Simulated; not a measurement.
# Timings for AgInS2: PBEsol, HSE06 and more

The system is a periodic cell of composition AgInS2. A run at the HSE06 level (64 atoms, 1×1×1 k mesh) needed 15 min, on 7 threads of an Arm Neoverse V2.

Cell: 64 atoms, space group I-42d, edges of 11.606, 11.606 and 11.327 Å, angles of 90°, 23.84 Å³ per atom. Single points with forces, populations and analysis of states, computed with an electronic-structure code. Settings: no spin polarisation.

| Method | Basis | k mesh | Gap (eV) | Largest force (eV/Å) | Wall time | Hardware | Notes |
| --- | --- | --- | --- | --- | --- | --- | --- |
| PBEsol | PAW, 420 eV | 1×1×1 shifted | 1.26 | 0.063 | 8.3 s | 1 × NVIDIA GB300 + 8 threads, Arm Neoverse V2 | symmetry off; also stress |
| r²SCAN | PAW, 500 eV | 1×1×1 shifted | 1.68 | 0.313 | 13 s | 1 × NVIDIA GB300 + 8 threads, Arm Neoverse V2 | symmetry off |
| HSE06 | PAW, 420 eV | 1×1×1 | 1.42 | 0.503 | 15 min | 7 threads, Arm Neoverse V2 |  |
| HSE06 | PAW, 420 eV | 1×1×1 shifted | 2.34 | 0.455 | 59 s | 1 × NVIDIA GB300 + 8 threads, Arm Neoverse V2 | symmetry off |

No ratio to PBEsol is drawn for r²SCAN, HSE06 (CPU) or HSE06 (GPU), since the runs differ in hardware or settings. The gap is 1.08 eV wider with HSE06 (GPU) than with PBEsol.

The HSE06 (CPU) run was launched with `dft run in.yaml --threads 7 --pin off --max-ram 13300MiB --runs-dir r --events-out ev --progress --plain`.

Each time is the wall time of a single run on a host shared with other jobs, which makes it rough. Other jobs may have used the GPU too. The times of the program are those of a development build of December 2026. Gaps are read on the k mesh, which can miss the band edges. The results hold for the settings shown, and need not be converged.
